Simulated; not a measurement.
# How long does CCSD(T) take for C6H5Br?

C6H5Br (SMILES C#CC=CC=CBr) has 12 atoms, and is taken here as neutral and with spin multiplicity 1. A run at the CCSD(T)/def2-SVP level (141 basis functions) needed 70 s, on 2 threads of an Intel Xeon Platinum 8488C (Sapphire Rapids).

Neighbour distances: C–Br 1.89 Å, C–C 1.22 to 1.45 Å, C–H 1.07 to 1.10 Å. Single points, computed with an electronic-structure code. Hardware for each run: 2 threads of an Intel Xeon Platinum 8488C (Sapphire Rapids).

| Method | Basis | Energy (hartree) | Correlation energy (hartree) | Wall time | Notes |
| --- | --- | --- | --- | --- | --- |
| MP2 | def2-TZVPP (304 functions) | −2803.72329 | −1.20997 | 29 s | 15 frozen orbitals |
| CCSD(T) | def2-SVP (141 functions) | −2803.02956 | −1.08817 | 70 s | 15 frozen orbitals |

No cost ratio is given, since the runs differ in settings.

Another geometry was used too. Neighbour distances: C–Br 1.89 Å, C–C 1.20 to 1.43 Å, C–H 1.05 to 1.08 Å. Single point, run with an electronic-structure code. Settings: def2-SVP (141 functions); no search from other starts. r²SCAN-D4 took 3.9 s on 2 threads of an Intel Xeon Platinum 8488C (Sapphire Rapids). Result: energy −2805.06229 hartree, HOMO–LUMO gap 3.24 eV.

The CCSD(T)/def2-SVP run was launched with `dft run input.yaml --threads 2 --pin off --max-ram 5220MiB --events-out events.jsonl --progress --plain --runs-dir runs`.

Each time is the wall time of a single run on a shared host, where other jobs can slow it. The program was a development build of December 2026, and later builds may differ in speed. Unless noted, its times include a search for a lower state from other starts. Results belong to these settings; their convergence is not shown here.
